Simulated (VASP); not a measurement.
# K2ScCuF6: results and run times by method

The system is a crystal of composition K2ScCuF6. A run at the r²SCAN level (10 atoms, 2×2×2 k mesh) needed 3.1 min in VASP, with 1 MPI rank on an Intel Xeon (Emerald Rapids).

Cell: 10 atoms, space group Fm-3m, edges of 6.045 Å, angles of 60°, 15.62 Å³ per atom. Single point with forces and stress, run with VASP 6.6.1. Settings: plane waves to 600 eV with PAW (Cu, F, K_sv, Sc_sv); a 4×4×4 k mesh; no spin polarisation. PBE took 2.2 min with 1 MPI rank on an Intel Xeon Platinum 8375C (Ice Lake). Result: gap 1.20 eV, pressure 0.1 GPa, largest force 0.083 eV/Å.

A busy host probably lengthened the run of PBE.

Another cell: 10 atoms, space group Fm-3m, edges of 6.001 Å, angles of 60°, 15.28 Å³ per atom. Single point with forces and stress, run with VASP 6.6.1. Settings: plane waves to 520 eV with PAW (Cu, F, K_sv, Sc_sv); a 2×2×2 k mesh; no spin polarisation. r²SCAN took 3.1 min with 1 MPI rank on an Intel Xeon (Emerald Rapids). Result: gap 1.57 eV, pressure −1.5 GPa, largest force 0.139 eV/Å.

The time of r²SCAN includes a first step with PBE, which took 36 s.

Each step of the r²SCAN run was launched with `mpirun -np 1 vasp_std > vasp.out`.

Times are wall-clock times, each measured once on a host shared with other jobs, which makes it rough. Gaps are read on the k mesh, which can miss the band edges. The results hold for the settings shown, and need not be converged.
